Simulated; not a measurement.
# What PBE and CCSD(T) cost for BSnH5

BSnH5 has 7 atoms, and is taken here as neutral and with spin multiplicity 1. A run at the CCSD(T)/def2-TZVPP level (151 basis functions) needed 22 s, on 2 threads of an Arm Neoverse V1.

Neighbour distances: B–Sn 2.18 Å, Sn–H 1.73 Å, B–H 1.19 to 1.28 Å. Single points, run with an electronic-structure code. Settings: def2-TZVPP (151 functions); core potential. Each one ran with 2 threads of an Arm Neoverse V1.

| Method | Energy (hartree) | Correlation energy (hartree) | HOMO–LUMO gap (eV) | Wall time | Notes |
| --- | --- | --- | --- | --- | --- |
| PBE-D4 | −242.05168 | – | – | 1.2 s |  |
| r²SCAN-D4 | −242.16473 | – | – | 2.5 s |  |
| B3LYP-D4 | −242.19884 | – | – | 1.8 s |  |
| PBE0-D4 | −242.07090 | – | 4.77 | 1.6 s |  |
| ωB97M-V | −242.01987 | – | – | 6.5 s |  |
| CCSD(T) | −241.38540 | −0.50189 | – | 22 s | 5 frozen orbitals |

At the same numerical settings on the same kind of machine, r²SCAN-D4 took about 2.0 times as long as PBE-D4, ωB97M-V about 5.2 times and CCSD(T) about 17 times.

The CCSD(T) run was launched with `dft run in.yaml --threads 2 --pin off --events-out ev --progress --plain --max-ram 4352MiB`.

Each time is the wall time of a single run on a shared host, where other jobs can slow it. The program was a development build of December 2026, and later builds may differ in speed. Unless noted, its times include a search for a lower state from other starts. The results hold for the settings shown, and need not be converged.
